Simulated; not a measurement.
# What r²SCAN and CCSD(T) cost for C4H2ClF3N2

C4H2ClF3N2 (SMILES FC(F)(F)c1c[nH]c(Cl)n1) has 12 atoms, and is taken here as neutral and with spin multiplicity 1. A run at the CCSD(T)/def2-SVP level (154 basis functions) needed 3.0 min, on 2 threads of an Intel Xeon at 2.5 GHz (Skylake/Cascade Lake). Every run below took under five minutes.

Neighbour distances include: C–Cl 1.72 Å, C–F 1.35 to 1.36 Å, C–N 1.31 to 1.38 Å, C–C 1.39 to 1.50 Å. Single points, computed with an electronic-structure code. Hardware for each run: 2 threads of an Intel Xeon at 2.5 GHz (Skylake/Cascade Lake).
- MP2 (def2-TZVPP, 349 functions; 14 frozen orbitals): 51 s; energy −1021.54056 hartree, correlation energy −1.95218 hartree
- CCSD(T) (def2-SVP, 154 functions; 14 frozen orbitals): 3.0 min; energy −1020.36509 hartree, correlation energy −1.60460 hartree

No ratio is drawn from the two times, since the runs differ in settings.

Another geometry was used too. Neighbour distances include: C–Cl 1.69 Å, C–F 1.34 to 1.35 Å, C–N 1.30 to 1.36 Å, C–C 1.37 to 1.49 Å. Single point, run with an electronic-structure code. Settings: def2-SVP (154 functions); no search from other starts. r²SCAN-D4 took 7.5 s on 2 threads of an Intel Xeon at 2.5 GHz (Skylake/Cascade Lake). Result: energy −1022.01060 hartree, HOMO–LUMO gap 5.50 eV.

The CCSD(T)/def2-SVP run was launched with `dft run input.yaml --threads 2 --pin off --max-ram 5220MiB --events-out events.jsonl --progress --plain --runs-dir runs`.

Each time is the wall time of a single run on a shared host, where other jobs can slow it. The times of the program are those of a development build of December 2026. Unless noted, its times include a search for a lower state from other starts. The results hold for the settings shown, and need not be converged.
